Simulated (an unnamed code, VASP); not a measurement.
# What r²SCAN cost for CsSi2Sb3

The system is a crystal of composition CsSi2Sb3. A relaxation of cell and atoms at the r²SCAN+rVV10 level (6 atoms, 6×6×6 k mesh) finished in 58 s in the unnamed code, on 2 threads of an Arm Neoverse V2.

Starting cell: 6 atoms, space group P6/mmm, edges of 7.204, 7.204 and 3.742 Å, angles of 90°, 90° and 120°, 28.03 Å³ per atom. Relaxation of cell and atoms, run with the unnamed code. Settings: plane waves to 500 eV with PAW; a 6×6×6 k mesh; no spin polarisation. r²SCAN+rVV10 took 58 s on 2 threads of an Arm Neoverse V2. Result: relaxed volume 28.48 Å³/atom, no gap.

Another cell: 6 atoms, edges of 7.226, 7.210 and 3.731 Å, angles of 90°, 90° and 120.5°, 27.92 Å³ per atom. Single point with forces, stress and fields on a grid, run with VASP 6.6.1. Settings: plane waves to 500 eV with PAW (Cs_sv, Sb, Si); a 6×6×6 k mesh; no spin polarisation; PBEsol. Result: no gap, pressure 0.1 GPa, largest force 0.013 eV/Å.

The r²SCAN+rVV10 run was launched with `dft run input.yaml --threads 2 --pin off --max-ram 2211MiB --backend cpu --events-out ev --progress --plain --runs-dir out`.

Each time is the wall time of a single run on a shared host, where other jobs can slow it. The times of the unnamed code are those of a development build of December 2026. The results hold for the settings shown, and need not be converged.
